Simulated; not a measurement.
# B6P6 at 3 levels of theory: results, times and hardware

B6P6 has 12 atoms, and is taken here as neutral and with spin multiplicity 3, which need not be its ground state. A run at the PBE0-D4/def2-TZVP level (408 basis functions) needed 2.1 min, on 4 threads of an Arm Neoverse V1. Every run below took under five minutes.

Neighbour distances: P–P 2.30 to 2.35 Å, B–P 1.88 to 2.38 Å, B–B 1.55 to 2.02 Å. Single points, run with an electronic-structure code. Settings: def2-TZVP (408 functions); unrestricted; no search from other starts. Each one ran with 4 threads of an Arm Neoverse V1.

| Method | Energy (hartree) | Wall time | Notes |
| --- | --- | --- | --- |
| PBE-D4 | −2196.16123 | 99 s | started from an earlier run |
| r²SCAN-D4 | −2197.03475 | 1.7 min | started from an earlier run |
| PBE0-D4 | −2196.32420 | 2.1 min |  |

No ratio to PBE-D4 is drawn for r²SCAN-D4 or PBE0-D4, because of different settings or a start from an earlier run.

The PBE0-D4 run was launched with `dft run in.yaml --threads 4 --pin off --events-out ev --progress --plain --max-ram 6963MiB`.

Each time is the wall time of a single run on a host shared with other jobs, which makes it rough. The times of the program are those of a development build of December 2026. The results hold for the settings shown, and need not be converged.
